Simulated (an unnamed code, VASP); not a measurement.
# LuPd5Al2 at 2 levels of theory: results, times and hardware

The system is a periodic cell of composition LuPd5Al2. A run at the r²SCAN level (32 atoms, 3×3×3 k mesh) finished in 48 s in the unnamed code, on 8 threads of an Arm Neoverse V1.

Cell: 32 atoms, space group I4/mmm, edges of 7.927, 8.169 and 8.169 Å, angles of 90°, 104.9° and 104.9°, 15.39 Å³ per atom. Single point with forces and stress, run with the unnamed code. Settings: plane waves to 500 eV with PAW; a 3×3×3 k mesh; no spin polarisation. r²SCAN took 48 s on 8 threads of an Arm Neoverse V1. Result: no gap, pressure −0.1 GPa, largest force 0.016 eV/Å.

Another cell: 32 atoms, space group I4/mmm, edges of 7.881, 8.124 and 8.124 Å, angles of 90°, 104.9° and 104.9°, 15.14 Å³ per atom. Single point with forces and stress, computed with VASP 6.6.1. Settings: plane waves to 520 eV with PAW (Al, Lu, Pd); a 3×3×3 k mesh; no spin polarisation; PBEsol. Result: no gap, pressure 0.0 GPa, largest force 0.018 eV/Å.

The r²SCAN run was launched with `dft run input.yaml --threads 8 --pin off --max-ram 14336MiB --backend cpu --events-out ev --progress --plain --runs-dir out`.

Times are wall-clock times, each measured once on a shared host, where other jobs can slow it. The times of the unnamed code are those of a development build of December 2026. Results belong to these settings; their convergence is not shown here.
